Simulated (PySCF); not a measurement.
How long does B3LYP take for Si3H7SO3Cl?

Si3H7SO3Cl (SMILES O[SiH](Cl)S[SiH](O)O[SiH3]) has 15 atoms, and is taken here as neutral and with spin multiplicity 1. A run at the B3LYP/def2-SVP level (167 basis functions) took 31 s in PySCF, on 1 thread of an Intel Xeon at 2.5 GHz. Every run below took under five minutes.

Neighbour distances include: Si–Cl 2.00 Å, Si–S 2.13 to 2.14 Å, Si–O 1.61 to 1.63 Å, Si–H 1.45 to 1.46 Å. NMR calculation, computed with PySCF 2.14.0 (with in-house routines). Settings: 6-31G* (146 functions); density fitting. ωB97X-D took 88 s on 1 thread of an Intel Xeon at 2.5 GHz. Result: mean H shielding 27.97 ppm, HOMO–LUMO gap 11.66 eV.

The geometry is the same as above. Single point, run with PySCF 2.14.0 (with in-house routines). Settings: def2-SVP (167 functions); density fitting. B3LYP took 31 s on 1 thread of an Intel Xeon at 2.5 GHz. Result: energy −1956.38477 hartree, HOMO–LUMO gap 7.65 eV, dipole 1.38 D.

Each time is the wall time of a single run on a host shared with other jobs, which makes it rough. The results hold for the settings shown, and need not be converged.
